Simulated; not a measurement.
# The cost of calculations on CH2F2Se

CH2F2Se has 6 atoms, and is taken here as neutral and with spin multiplicity 1. A run at the CCSD(T)/def2-TZVPP level (169 basis functions) took 47 s, on 4 threads of an Arm Neoverse V1. Every run below took under a minute.

Neighbour distances: C–F 1.30 Å, Se–H 1.47 Å. No bond of normal length joins CF2 and H2Se, which come within 3.28 Å. Single points, computed with an electronic-structure code. Hardware for each run: 4 threads of an Arm Neoverse V1.

| Method | Basis | Energy (hartree) | Correlation energy (hartree) | HOMO–LUMO gap (eV) | Wall time | Notes |
| --- | --- | --- | --- | --- | --- | --- |
| LDA | def2-TZVPP (169 functions) | −2635.50114 | – | – | 0.65 s |  |
| PBE-D4 | def2-TZVPP (169 functions) | −2639.96476 | – | – | 1.1 s |  |
| B97M-V | def2-TZVPP (169 functions) | −2640.05019 | – | – | 4.6 s |  |
| r²SCAN-D4 | def2-TZVPP (169 functions) | −2640.44137 | – | – | 2.2 s |  |
| HF | STO-3G (35 functions) | −2608.09254 | – | – | 0.10 s |  |
| B3LYP-D4 | def2-TZVPP (169 functions) | −2640.60240 | – | – | 1.5 s |  |
| PBE0-D4 | def2-TZVPP (169 functions) | −2640.03670 | – | 5.28 | 1.5 s |  |
| ωB97M-V | def2-TZVPP (169 functions) | −2640.36172 | – | – | 4.6 s |  |
| B2PLYP | def2-TZVPP (169 functions) | −2640.03986 | – | – | 2.6 s | 12 frozen orbitals |
| MP2 | def2-QZVPP (320 functions) | −2639.11012 | −1.28098 | – | 9.5 s | 12 frozen orbitals |
| RPA@PBE | def2-TZVPP (169 functions) | −2639.13014 | −1.42417 | – | 2.5 s | 12 frozen orbitals |
| CCSD(T) | def2-TZVPP (169 functions) | −2638.74500 | −0.97383 | – | 47 s | 12 frozen orbitals |

At the same numerical settings on the same kind of machine, B2PLYP/def2-TZVPP took about 2.5 times as long as PBE-D4/def2-TZVPP, RPA@PBE/def2-TZVPP about 2.3 times and CCSD(T)/def2-TZVPP about 45 times. No ratio to PBE-D4/def2-TZVPP is drawn for MP2/def2-QZVPP, since the runs differ in settings.

The CCSD(T)/def2-TZVPP run was launched with `dft run in.yaml --threads 4 --pin off --events-out ev --progress --plain --max-ram 9574MiB`.

Each time is the wall time of a single run on a shared host, where other jobs can slow it. The times of the program are those of a development build of December 2026. Unless noted, its times include a search for a lower state from other starts. Results belong to these settings; their convergence is not shown here.
